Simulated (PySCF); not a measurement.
# C2HfO4: results and run times by method

C2HfO4 has 7 atoms, and is taken here with a charge of +2 and with spin multiplicity 1. A run at the M06-L level (116 basis functions) needed 8.7 s in PySCF, on 2 threads of an Arm Neoverse V2, building on an earlier run. Every run below took under ten seconds.

Neighbour distances: Hf–O 1.84 Å, Hf–C 2.90 Å, C–O 1.15 to 1.48 Å, C–C 1.57 Å. Single points with forces, run with PySCF 2.14.0. Settings: Hf def2-SVP with ECP60, O def2-SVP, C def2-SVP (116 functions); density fitting; started from an earlier run. Hardware for each run: 2 threads of an Arm Neoverse V2.

| Method | Energy (hartree) | HOMO–LUMO gap (eV) | Wall time |
| --- | --- | --- | --- |
| BP86 | −424.21969 | 1.98 | 6.2 s |
| M06-L | −424.11430 | 2.78 | 8.7 s |

No ratio is drawn from the two times, because of a start from an earlier run.

The M06-L run was launched with `OMP_NUM_THREADS=2 python run.py`.

Each time is the wall time of a single run on a host shared with other jobs, which makes it rough. Results belong to these settings; their convergence is not shown here.
